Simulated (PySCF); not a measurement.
# How long does PBE0 take for C5H14OP?

C5H14OP (SMILES C[PH+](C)CCCO) has 21 atoms, and is taken here with a charge of +1 and with spin multiplicity 1. An NMR calculation at the PBE0/pcSseg-1 level (196 basis functions) took 29 s in PySCF, on 1 thread of an Arm Neoverse V2. Every run below took under a minute.

Neighbour distances include: C–P 1.79 to 1.82 Å, C–O 1.41 Å, C–C 1.51 to 1.53 Å, P–H 1.40 Å. NMR calculations, run with PySCF 2.14.0 (with in-house routines). Settings: pcSseg-1 (196 functions); density fitting. Each one ran with 1 thread of an Arm Neoverse V2.

| Method | Mean C shielding (ppm) | Mean H shielding (ppm) | HOMO–LUMO gap (eV) | Wall time | Notes |
| --- | --- | --- | --- | --- | --- |
| PBE0 | 158.9 | 28.73 | 8.85 | 29 s | continuum solvent, tetrahydrofuran |
| ωB97X-D | 159.3 | 28.88 | 12.34 | 35 s |  |

No ratio is drawn from the two times, since the runs differ in settings.

Each time is the wall time of a single run on a shared host, where other jobs can slow it. The results hold for the settings shown, and need not be converged.
